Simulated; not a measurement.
# The cost of calculations on C2H8Sn

C2H8Sn has 11 atoms, and is taken here with a charge of +1 and with spin multiplicity 2. A run at the PBE0-D4/def2-TZVP level (160 basis functions) needed 2.7 s, on 4 threads of an Arm Neoverse V2, building on an earlier run.

Neighbour distances: Sn–C 2.16 Å, C–C 1.52 Å, Sn–H 1.72 Å, C–H 1.10 Å. Single points, computed with an electronic-structure code. Settings: def2-TZVP (160 functions); unrestricted; no search from other starts; core potential; started from an earlier run. Hardware for each run: 4 threads of an Arm Neoverse V2.

| Method | Energy (hartree) | Wall time |
| --- | --- | --- |
| PBE-D4 | −294.84652 | 2.3 s |
| r²SCAN-D4 | −294.99628 | 4.5 s |
| PBE0-D4 | −294.87147 | 2.7 s |

No ratio to PBE-D4 is drawn for r²SCAN-D4 or PBE0-D4, because of a start from an earlier run.

The PBE0-D4 run was launched with `dft run in.yaml --threads 4 --pin off --events-out ev --progress --plain --max-ram 3916MiB`.

Times are wall-clock times, each measured once on a shared host, where other jobs can slow it. The times of the program are those of a development build of December 2026. The results hold for the settings shown, and need not be converged.
